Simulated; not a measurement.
# The cost of calculations on C22N2

The system is a supercell of composition C22N2. A run at the HSE06 level (24 atoms, 1×1×1 shifted k mesh) needed 3.2 s, on one NVIDIA H100 GPU and 4 threads of an AMD EPYC 7R13 (Zen 3). Every run below took under ten seconds.

Cell: 24 atoms, edges of 5.026, 5.026 and 7.539 Å, angles of 60°, 5.61 Å³ per atom. Single points with forces, populations and analysis of states, run with an electronic-structure code. Settings: a 1×1×1 shifted k mesh; no spin polarisation; symmetry off.

| Method | Basis | Gap (eV) | Largest force (eV/Å) | Wall time | Hardware |
| --- | --- | --- | --- | --- | --- |
| r²SCAN | PAW, 500 eV | 3.45 | 0.173 | 3.3 s | 4 threads, AMD EPYC 7R13 (Zen 3) |
| HSE06 | PAW, 420 eV | 4.66 | 0.149 | 3.2 s | 1 × NVIDIA H100 + 4 threads, AMD EPYC 7R13 (Zen 3) |

No cost ratio is given, since the runs differ in hardware and settings. At one k point in this cell, the results of HSE06 may be off.

The HSE06 run was launched with `dft run in.yaml --threads 4 --pin off --max-ram 42750MiB --runs-dir r --events-out ev --progress --plain --backend cuda --devices 0, --max-vram 37GiB`.

Times are wall-clock times, each measured once on a host shared with other jobs, which makes it rough. Other jobs may have used the GPU too. The times of the program are those of a development build of December 2026. Gaps lie between the cell's highest filled and lowest empty level on the k mesh. The 1×1×1 mesh is coarse, and a denser one would cost more. The results hold for the settings shown, and need not be converged.
